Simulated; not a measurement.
# How long does r²SCAN take for MoCu3Cd?

The system is a crystal of composition MoCu3Cd. A run at the r²SCAN level (5 atoms, 12×12×4 k mesh) took 2.2 min, on 1 thread of an Intel Xeon at 2.5 GHz (Skylake/Cascade Lake). Every run below took under five minutes.

Cell: 5 atoms, space group P4mm, edges of 2.658, 2.658 and 10.709 Å, angles of 90°, 15.13 Å³ per atom. Single points with forces and stress, run with an electronic-structure code. Settings: no spin polarisation.

| Method | Basis | k mesh | Gap (eV) | Pressure (GPa) | Largest force (eV/Å) | Wall time | Hardware |
| --- | --- | --- | --- | --- | --- | --- | --- |
| PBE | PAW, 420 eV | 8×8×2 | none | 0.2 | 0.032 | 5.8 s | 4 threads, Intel Xeon at 2.5 GHz (Skylake/Cascade Lake) |
| r²SCAN | PAW, 500 eV | 12×12×4 | none | −4.1 | 0.013 | 2.2 min | 1 thread, Intel Xeon at 2.5 GHz (Skylake/Cascade Lake) |

No ratio is drawn from the two times, since the runs differ in hardware and settings.

The r²SCAN run was launched with `dft run input.yaml --threads 1 --pin off --max-ram 2560MiB --backend cpu --events-out ev --progress --plain --runs-dir out`.

Each time is the wall time of a single run on a shared host, where other jobs can slow it. The program was a development build of December 2026, and later builds may differ in speed. Results belong to these settings; their convergence is not shown here.
